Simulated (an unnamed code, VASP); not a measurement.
# Os: results and run times by method

The system is a crystal of composition Os. A relaxation of cell and atoms at the HSE06 level (2 atoms, 6×6×3 k mesh) needed 55 min in VASP, with 1 MPI rank on an Intel Xeon 6975P-C (Granite Rapids).

Starting cell: 2 atoms, space group P6_3/mmc, edges of 2.734, 2.734 and 4.320 Å, angles of 90°, 90° and 120°, 13.98 Å³ per atom. Relaxations of cell and atoms, computed with VASP 6.6.1. Settings: plane waves to 600 eV with PAW (Os); no spin polarisation.

| Method | k mesh | Relaxed volume (Å³/atom) | Gap (eV) | Wall time | Hardware |
| --- | --- | --- | --- | --- | --- |
| PBE-D3(BJ) | 15×15×9 | 14.02 | none | 98 s | 1 MPI rank, Intel Xeon Platinum 8488C (Sapphire Rapids) |
| PBEsol | 15×15×9 | 13.91 | none | 1.7 min | 1 MPI rank, Intel Xeon Platinum 8488C (Sapphire Rapids) |
| r²SCAN | 15×15×9 | 14.05 | none | 4.3 min | 1 MPI rank, Intel Xeon Platinum 8488C (Sapphire Rapids) |
| HSE06 | 6×6×3 | 13.88 | none | 55 min | 1 MPI rank, Intel Xeon 6975P-C (Granite Rapids) |

No ratio to PBE-D3(BJ) is drawn for r²SCAN or HSE06, because of different hardware or settings or possibly different numbers of steps. The cell relaxes to 14.05 Å³ per atom with r²SCAN, against 13.91 with PBEsol. The time of HSE06 includes a first step with PBE, which took 3.9 s.

The cell is the same as at the start above. Single points with forces and stress, computed with the unnamed code. Settings: a 6×6×4 k mesh; no spin polarisation.

| Method | Basis | Gap (eV) | Pressure (GPa) | Notes |
| --- | --- | --- | --- | --- |
| PBEsol | PAW (an earlier set), 420 eV | none | −1.8 | also populations and field gradients |
| r²SCAN | PAW, 500 eV | none | 1.8 |  |
| HSE06 | PAW (an earlier set), 420 eV | none | −5.8 | also populations and field gradients |

The cell is the same as above. Single points with forces and stress, run with VASP 6.6.1. Settings: plane waves to 520 eV with PAW (Os); no spin polarisation. Each one ran with 1 MPI rank on an Intel Xeon Platinum 8375C (Ice Lake).

| Method | k mesh | Gap (eV) | Pressure (GPa) | Wall time | Notes |
| --- | --- | --- | --- | --- | --- |
| PBE | 6×6×4 | none | 9.5 | 13 s |  |
| HF | 6×6×3 | none | −4.8 | 19 min | also fields on a grid |

No cost ratio is given, since the runs differ in settings. The time of HF includes a first step with PBE, which took 5.3 s.

Each step of the HSE06 (VASP) run was launched with `mpirun -np 1 vasp_std > vasp.out`.

Times are wall-clock times, each measured once on a shared host, where other jobs can slow it. The unnamed code was a development build of December 2026. The 6×6×3 mesh is coarse, and a denser one would cost more. The results hold for the settings shown, and need not be converged.
